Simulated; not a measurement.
# Timings for C4H2O3: B97 and ωB97

C4H2O3 has 9 atoms, and is taken here with a charge of −1 and with spin multiplicity 2. A run at the ωB97/ANO-RCC-VTZP level (238 basis functions) took 19 s, on 4 threads of an Arm Neoverse V1. Every run below took under a minute.

Neighbour distances: C–O 1.19 to 1.38 Å, C–C 1.33 to 1.48 Å, C–H 1.08 Å. Single points with forces, computed with an electronic-structure code. Settings: unrestricted. Each one ran with 4 threads of an Arm Neoverse V1.

| Method | Basis | Energy (hartree) | Wall time | Notes |
| --- | --- | --- | --- | --- |
| B97 | 6-31G* (102 functions) | −379.18826 | 5.5 s |  |
| ωB97 | ANO-RCC-VTZP (238 functions) | −379.65636 | 19 s | density fitting |

No ratio is drawn from the two times, since the runs differ in settings.

The ωB97/ANO-RCC-VTZP run was launched with `dft run in.yaml --threads 4 --pin off --events-out ev --progress --plain --max-ram 10444MiB`.

Times are wall-clock times, each measured once on a shared host, where other jobs can slow it. The program was a development build of December 2026, and later builds may differ in speed. Unless noted, its times include a search for a lower state from other starts. The results hold for the settings shown, and need not be converged.
